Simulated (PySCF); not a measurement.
What KT3 and B3LYP cost for C6H6FPS

C6H6FPS (SMILES CC(F)=Pc1cccs1) has 15 atoms, and is taken here as neutral and with spin multiplicity 1. An NMR calculation at the B3LYP/IGLO-II level (260 basis functions) finished in 52 s in PySCF, on 1 thread of an Intel Xeon at 2.6 GHz. Every run below took under a minute.

Neighbour distances include: C–S 1.71 to 1.74 Å, C–P 1.69 to 1.80 Å, C–F 1.36 Å, C–C 1.36 to 1.49 Å. NMR calculations, computed with PySCF 2.14.0 (with in-house routines). Settings: density fitting. Each run used 1 thread of an Intel Xeon at 2.6 GHz.

Method  Basis                      Mean C shielding (ppm)  Mean H shielding (ppm)  HOMO–LUMO gap (eV)  Wall time  Notes
KT3     6-31++G** (206 functions)  76.6                    26.76                   2.94                56 s
B3LYP   IGLO-II (260 functions)    46.4                    27.16                   4.29                52 s       also field gradients and a triplet excitation
PBE0    pcSseg-1 (197 functions)   49.1                    26.48                   4.65                46 s       also field gradients, a triplet excitation and fields on a grid

No ratio to KT3/6-31++G** is drawn for B3LYP/IGLO-II or PBE0/pcSseg-1, since the runs differ in settings.

Each time is the wall time of a single run on a host shared with other jobs, which makes it rough. Results belong to these settings; their convergence is not shown here.
